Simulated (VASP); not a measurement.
Mg5Te3: results and run times by method

The system is a crystal of composition Mg5Te3. A run at the r²SCAN level (8 atoms, 8×8×4 k mesh) finished in 22 min in VASP, with 1 MPI rank on an AMD EPYC (Zen 5).

Cell: 8 atoms, space group Pmmm, edges of 4.120, 4.371 and 11.230 Å, angles of 90°, 25.28 Å³ per atom. Single points with forces and stress, run with VASP 6.6.1. Settings: an 8×8×4 k mesh; no spin polarisation.

Method  Basis                 Gap (eV)  Pressure (GPa)  Largest force (eV/Å)  Wall time  Hardware
PBE     PAW (Mg, Te), 600 eV  none      −0.1            0.002                 5.5 min    1 MPI rank, Intel Xeon
r²SCAN  PAW (Mg, Te), 660 eV  none      −1.1            0.151                 22 min     1 MPI rank, AMD EPYC (Zen 5)

No ratio is drawn from the two times, since the runs differ in hardware and settings. The time of r²SCAN includes a first step with PBE, which took 5.6 min.

Each step of the r²SCAN run was launched with:
    mpirun -np 1 vasp_std > vasp.out

Times are wall-clock times, each measured once on a shared host, where other jobs can slow it. The results hold for the settings shown, and need not be converged.
